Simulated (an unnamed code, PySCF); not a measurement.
# CH4ClNSi at 14 levels of theory: results, times and hardware

CH4ClNSi (SMILES N=C([SiH3])Cl) has 8 atoms, and is taken here as neutral and with spin multiplicity 1. A run at the CCSD(T)/def2-TZVPP level (202 basis functions) needed 98 s in the unnamed code, on 2 threads of an Intel Xeon at 2.5 GHz.

Neighbour distances include: C–Cl 1.79 Å, Si–C 1.89 Å, C–N 1.25 Å, Si–H 1.48 Å. Single points, run with the unnamed code. Each run used 2 threads of an Intel Xeon at 2.5 GHz.

| Method | Basis | Energy (hartree) | Correlation energy (hartree) | HOMO–LUMO gap (eV) | Dipole (D) | Wall time | Notes |
| --- | --- | --- | --- | --- | --- | --- | --- |
| BLYP-D4 | def2-TZVPP (202 functions) | −844.97481 | – | 4.66 | – | 4.9 s |  |
| revPBE-D4 | def2-TZVPP (202 functions) | −844.84678 | – | 4.66 | – | 5.5 s |  |
| B97M-V | def2-TZVPP (202 functions) | −844.79248 | – | 5.34 | – | 17 s |  |
| r²SCAN-D4 | def2-TZVPP (202 functions) | −844.88597 | – | 5.11 | 0.31 | 10 s | also forces |
| BHLYP-D4 | def2-TZVPP (202 functions) | −844.94349 | – | 9.59 | – | 9.5 s |  |
| HSE06-D4 | def2-TZVPP (202 functions) | −844.59370 | – | 6.29 | – | 9.1 s |  |
| PBE0-D4 | def2-TZVPP (202 functions) | −844.61337 | – | 7.07 | – | 8.6 s |  |
| PBE-QIDH | def2-TZVPP (202 functions) | −844.42225 | – | – | – | 12 s | 12 frozen orbitals |
| MP2 | def2-QZVPP (374 functions) | −843.87099 | −0.72884 | – | – | 51 s | 12 frozen orbitals |
| RPA@PBE | def2-TZVPP (202 functions) | −844.19871 | −1.13741 | – | – | 9.6 s | 12 frozen orbitals |
| CCSD(T) | def2-TZVPP (202 functions) | −843.86737 | −0.75116 | – | – | 98 s | 12 frozen orbitals |

With matching settings and hardware, PBE-QIDH/def2-TZVPP took about 2.4 times as long as BLYP-D4/def2-TZVPP, RPA@PBE/def2-TZVPP about 1.9 times and CCSD(T)/def2-TZVPP about 20 times. No ratio to BLYP-D4/def2-TZVPP is drawn for r²SCAN-D4/def2-TZVPP or MP2/def2-QZVPP, since the runs differ in settings.

Neighbour distances include: C–Cl 1.79 Å, Si–C 1.89 Å, C–N 1.25 Å, Si–H 1.48 Å. Single points with forces, computed with PySCF 2.14.0. Hardware for each run: 1 thread of an Intel Xeon Platinum 8259CL (Cascade Lake).

| Method | Basis | Energy (hartree) | HOMO–LUMO gap (eV) | Dipole (D) |
| --- | --- | --- | --- | --- |
| PBE | pcseg-1 (84 functions) | −844.43677 | 4.74 | 0.34 |
| HF | def2-SVP (84 functions) | −842.74291 | 14.70 | 0.35 |
| PBE0 | def2-SVP (84 functions) | −844.23810 | 7.14 | 0.20 |

The CCSD(T)/def2-TZVPP run was launched with `dft run in.yaml --threads 2 --pin off --events-out ev --progress --plain --max-ram 4352MiB`.

Times are wall-clock times, each measured once on a shared host, where other jobs can slow it. The times of the unnamed code are those of a development build of December 2026. Unless noted, its times include a search for a lower state from other starts. Results belong to these settings; their convergence is not shown here.
